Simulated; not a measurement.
# What PBE and r²SCAN cost for LiYC2N4

The system is a periodic cell of composition LiYC2N4. A run at the r²SCAN level (32 atoms, 3×4×5 k mesh) finished in 3.1 min, on 1 thread of an Arm Neoverse V2.

Cell: 32 atoms, space group Pbcn, edges of 9.864, 7.094 and 6.222 Å, angles of 90°, 13.60 Å³ per atom. Single points with forces, stress, populations and field gradients, run with an electronic-structure code. Settings: a 3×4×5 k mesh; no spin polarisation. Each one ran with 1 thread of an Arm Neoverse V2.
- PBE (plane waves to 420 eV with PAW): 92 s; gap 3.66 eV, pressure −0.5 GPa, largest force 0.129 eV/Å
- r²SCAN (plane waves to 500 eV with PAW; also fields on a grid): 3.1 min; gap 4.09 eV, pressure −3.2 GPa, largest force 0.552 eV/Å

No ratio is drawn from the two times, since the runs differ in settings.

The r²SCAN run was launched with `dft run input.yaml --threads 1 --pin off --max-ram 2560MiB --backend cpu --events-out ev --progress --plain --runs-dir out`.

Each time is the wall time of a single run on a shared host, where other jobs can slow it. The program was a development build of December 2026, and later builds may differ in speed. Gaps are read on the k mesh, which can miss the band edges. The results hold for the settings shown, and need not be converged.
